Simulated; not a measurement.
How long does r²SCAN take for C4H5N3Si?

C4H5N3Si (SMILES N#Cc1cc([SiH3])n[nH]1) has 13 atoms, and is taken here as neutral and with spin multiplicity 1. A run at the r²SCAN-D4/def2-SVP level (141 basis functions) took 1.6 s, on 2 threads of an Intel Xeon 6975P-C (Granite Rapids). Every run below took under ten seconds.

Neighbour distances include: Si–C 1.88 Å, N–N 1.32 Å, C–N 1.15 to 1.36 Å, C–C 1.39 to 1.41 Å. Single points, computed with an electronic-structure code. Hardware for each run: 2 threads of an Intel Xeon 6975P-C (Granite Rapids).

Method     Basis                     Energy (hartree)  HOMO–LUMO gap (eV)  Wall time  Notes
r²SCAN-D4  def2-SVP (141 functions)  −608.60474        4.86                1.6 s      no search from other starts
HF         STO-3G (49 functions)     −599.30896        –                   0.22 s

No ratio is drawn from the two times, since the runs differ in settings.

The r²SCAN-D4/def2-SVP run was launched with:
    dft run input.yaml --threads 2 --pin off --max-ram 5220MiB --events-out events.jsonl --progress --plain --runs-dir runs

Each time is the wall time of a single run on a shared host, where other jobs can slow it. The times of the program are those of a development build of December 2026. Unless noted, its times include a search for a lower state from other starts. Results belong to these settings; their convergence is not shown here.
